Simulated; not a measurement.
C6H10O at 3 levels of theory: results, times and hardware

C6H10O (SMILES CC1C=C(O)CC1) has 17 atoms, and is taken here as neutral and with spin multiplicity 1. A run at the CCSD(T)/def2-SVP level (148 basis functions) took 74 s, on 2 threads of an Arm Neoverse V2. Every run below took under five minutes.

Neighbour distances: C–O 1.34 Å, C–C 1.34 to 1.54 Å, O–H 0.96 Å, C–H 1.09 to 1.11 Å. Single points, computed with an electronic-structure code. Each one ran with 2 threads of an Arm Neoverse V2.

Method   Basis                       Energy (hartree)  Correlation energy (hartree)  Wall time  Notes
MP2      def2-TZVPP (357 functions)  −309.23617        −1.24197                      20 s       7 frozen orbitals
CCSD(T)  def2-SVP (148 functions)    −308.76313        −1.11377                      74 s       7 frozen orbitals

No cost ratio is given, since the runs differ in settings.

Another geometry was used too. Neighbour distances: C–O 1.36 Å, C–C 1.33 to 1.54 Å, O–H 0.96 Å, C–H 1.08 to 1.10 Å. Single point, run with an electronic-structure code. Settings: def2-SVP (148 functions); no search from other starts. r²SCAN-D4 took 4.2 s on 2 threads of an Arm Neoverse V2. Result: energy −309.45669 hartree, HOMO–LUMO gap 5.71 eV.

The CCSD(T)/def2-SVP run was launched with:
    dft run input.yaml --threads 2 --pin off --max-ram 5220MiB --events-out events.jsonl --progress --plain --runs-dir runs

Each time is the wall time of a single run on a shared host, where other jobs can slow it. The times of the program are those of a development build of December 2026. Unless noted, its times include a search for a lower state from other starts. The results hold for the settings shown, and need not be converged.
